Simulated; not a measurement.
# Be31MoSe32 at 2 levels of theory: results, times and hardware

The system is a supercell of composition Be31MoSe32 with a charge of +2 per cell. A run at the HSE06 level (64 atoms, 1×1×1 shifted k mesh) needed 28 s, on one NVIDIA GB200 GPU and 8 threads of an Arm Neoverse V2. Every run below took under a minute.

Cell: 64 atoms, edges of 10.258 Å, angles of 90°, 16.86 Å³ per atom. Single point with forces, populations and analysis of states, computed with an electronic-structure code. Settings: plane waves to 420 eV with PAW; a 1×1×1 shifted k mesh; no spin polarisation; symmetry off. HSE06 took 28 s on one NVIDIA GB200 GPU and 8 threads of an Arm Neoverse V2. Result: gap 1.25 eV, largest force 0.101 eV/Å.

Starting cell: 64 atoms, edges of 10.258 Å, angles of 90°, 16.86 Å³ per atom. Its atoms' positions may differ from those above. Relaxation of the atoms, computed with an electronic-structure code. Further output: populations. Settings: plane waves to 420 eV with PAW; a 1×1×1 shifted k mesh; no spin polarisation; symmetry off. PBEsol took 4.5 s on one NVIDIA GB200 GPU and 8 threads of an Arm Neoverse V2. Result: no gap.

The HSE06 run was launched with `dft run in.yaml --threads 8 --pin off --max-ram 118750MiB --runs-dir r --events-out ev --progress --plain --backend cuda --devices 0, --max-vram 170GiB`.

Each time is the wall time of a single run on a host shared with other jobs, which makes it rough. Other jobs may have used the GPU too. The program was a development build of December 2026, and later builds may differ in speed. Gaps lie between the cell's highest filled and lowest empty level on the k mesh. The 1×1×1 mesh is coarse, and a denser one would cost more. Results belong to these settings; their convergence is not shown here.
